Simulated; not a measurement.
# Sn2Ge62: results and run times by method

The system is a supercell of composition Sn2Ge62. A relaxation of the atoms and part of the cell at the r²SCAN level (64 atoms, 2×2×2 k mesh) needed 11 min, on 8 threads of an Intel Xeon Platinum 8488C (Sapphire Rapids).

Starting cell: 64 atoms, edges of 11.351 Å, angles of 90°, 22.85 Å³ per atom. Relaxations of the atoms and part of the cell, run with an electronic-structure code. Settings: a 2×2×2 k mesh; no spin polarisation. Each run used 8 threads of an Intel Xeon Platinum 8488C (Sapphire Rapids).

| Method | Basis | Relaxed volume (Å³/atom) | Gap (eV) | Wall time |
| --- | --- | --- | --- | --- |
| PBEsol | PAW, 420 eV | 23.24 | none | 7.2 min |
| r²SCAN | PAW, 500 eV | 23.03 | 0.22 | 11 min |

No ratio is drawn from the two times, since the runs differ in settings.

The r²SCAN run was launched with `dft run input.yaml --threads 8 --pin off --max-ram 24576MiB --backend cpu --events-out ev --progress --plain --runs-dir out`.

Each time is the wall time of a single run on a shared host, where other jobs can slow it. The program was a development build of December 2026, and later builds may differ in speed. Gaps lie between the cell's highest filled and lowest empty level on the k mesh. Results belong to these settings; their convergence is not shown here.
